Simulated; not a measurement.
Sr3O3 at 3 levels of theory: results, times and hardware

Sr3O3 has 6 atoms, and is taken here with a charge of −1 and with spin multiplicity 2. A run at the PBE0-D4/def2-TZVPD level (219 basis functions) needed 9.5 s, on 4 threads of an Arm Neoverse V2, building on an earlier run. Every run below took under a minute.

Neighbour distances: Sr–Sr 3.38 to 4.24 Å, Sr–O 2.11 to 2.47 Å. Single points, computed with an electronic-structure code. Settings: def2-TZVPD (219 functions); unrestricted; no search from other starts; core potential; started from an earlier run. Each one ran with 4 threads of an Arm Neoverse V2.

Method     Energy (hartree)  Wall time
PBE-D4     −317.93810        5.5 s
r²SCAN-D4  −318.08886        14 s
PBE0-D4    −317.87803        9.5 s

No ratio to PBE-D4 is drawn for r²SCAN-D4 or PBE0-D4, because of a start from an earlier run. The highest filled level lies above zero in at least one run, where the extra charge is then held only by the finite basis.

The PBE0-D4 run was launched with:
    dft run in.yaml --threads 4 --pin off --events-out ev --progress --plain --max-ram 3916MiB

Times are wall-clock times, each measured once on a shared host, where other jobs can slow it. The times of the program are those of a development build of December 2026. The results hold for the settings shown, and need not be converged.
